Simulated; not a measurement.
# How long does CCSD(T) take for BeHSe?

BeHSe has 3 atoms, and is taken here with a charge of +1 and with spin multiplicity 5, which need not be its ground state. A run at the CCSD(T)/def2-QZVPP level (155 basis functions) needed 26 s, on 1 thread of an Arm Neoverse V2. Every run below took under a minute.

Neighbour distances: Be–Se 2.22 Å, Be–H 1.46 Å. Single points, run with an electronic-structure code. Settings: def2-QZVPP (155 functions). Hardware for each run: 1 thread of an Arm Neoverse V2.

| Method | Energy (hartree) | Correlation energy (hartree) | Wall time | Notes |
| --- | --- | --- | --- | --- |
| BLYP | −2416.48272 | – | 3.2 s | unrestricted |
| PBE | −2416.05478 | – | 2.7 s | unrestricted |
| B97M-V | −2416.02316 | – | 27 s | unrestricted |
| r²SCAN | −2416.42784 | – | 7.0 s | unrestricted |
| HF | −2414.69032 | – | 2.6 s | unrestricted |
| B3LYP | −2416.48762 | – | 3.9 s | unrestricted |
| PBE0 | −2416.13617 | – | 3.9 s | unrestricted |
| ωB97M-V | −2416.28947 | – | 16 s | unrestricted |
| B2PLYP | −2416.01163 | – | 7.0 s | 15 frozen orbitals; unrestricted |
| CCSD(T) | −2414.84860 | −0.16705 | 26 s | 15 frozen orbitals; restricted open-shell |

No ratio to PBE is drawn for the higher levels, because of different settings or searches for a lower state.

The CCSD(T) run was launched with `dft run in.yaml --threads 1 --pin off --events-out ev --progress --plain --max-ram 2393MiB`.

Each time is the wall time of a single run on a host shared with other jobs, which makes it rough. The times of the program are those of a development build of December 2026. Unless noted, its times include a search for a lower state from other starts. Results belong to these settings; their convergence is not shown here.
